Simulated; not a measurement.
What PBE and full CI cost for InH3

InH3 has 4 atoms, and is taken here with a charge of +1 and with spin multiplicity 4, which need not be its ground state. A run at the full CI/def2-SVP level (41 basis functions) needed 15 s, on 1 thread of an Arm Neoverse V2.

Neighbour distances: In–H 1.76 Å, H–H 0.77 Å. No bond of normal length joins InH and H2, which come within 2.40 Å. Single points, computed with an electronic-structure code. Settings: core potential.

Method    Basis                      Energy (hartree)  Correlation energy (hartree)  Wall time  Hardware                         Notes
LDA       def2-SVP (41 functions)    −190.98269        –                             0.81 s     1 thread, Arm Neoverse V2        unrestricted
PBE       def2-SVP (41 functions)    −191.35351        –                             1.5 s      1 thread, Arm Neoverse V2        unrestricted
r²SCAN    def2-SVP (41 functions)    −191.43553        –                             3.8 s      1 thread, Arm Neoverse V2        unrestricted
HF        def2-SVP (41 functions)    −190.46272        –                             0.33 s     1 thread, Arm Neoverse V2        unrestricted
B3LYP     def2-SVP (41 functions)    −191.42978        –                             1.2 s      1 thread, Arm Neoverse V2        unrestricted
PBE0      def2-SVP (41 functions)    −191.36100        –                             1.3 s      1 thread, Arm Neoverse V2        unrestricted
ωB97M-V   def2-SVP (41 functions)    −191.28465        –                             5.5 s      1 thread, Arm Neoverse V2        unrestricted
B2PLYP    def2-SVP (41 functions)    −191.07492        –                             1.3 s      1 thread, Arm Neoverse V2        9 frozen orbitals; unrestricted
RPA@PBE   def2-SVP (41 functions)    −190.55343        −0.11858                      2.4 s      1 thread, Arm Neoverse V2        9 frozen orbitals; unrestricted
CCSD(T)   def2-SVP (41 functions)    −190.50712        −0.04440                      0.81 s     1 thread, Arm Neoverse V2        9 frozen orbitals; unrestricted
CCSD(T)   def2-TZVPP (92 functions)  −190.52705        −0.05189                      38 s       1 thread, Intel Xeon at 2.5 GHz  9 frozen orbitals; unrestricted; also forces
CCSDT(Q)  def2-SVP (41 functions)    −190.50727        −0.04454                      3.7 s      1 thread, Arm Neoverse V2        9 frozen orbitals; unrestricted
full CI   def2-SVP (41 functions)    −190.50545        –                             15 s       1 thread, Arm Neoverse V2        9 frozen orbitals; restricted open-shell

No ratio to PBE/def2-SVP is drawn for the higher levels, because of different hardware or settings or searches for a lower state. CCSDT(Q)/def2-SVP lies 0.15 millihartree below CCSD(T)/def2-SVP.

The full CI/def2-SVP run was launched with:
    dft run in.yaml --threads 1 --pin off --events-out ev --progress --plain --max-ram 2393MiB

Times are wall-clock times, each measured once on a host shared with other jobs, which makes it rough. The times of the program are those of a development build of December 2026. Unless noted, its times include a search for a lower state from other starts. Results belong to these settings; their convergence is not shown here.
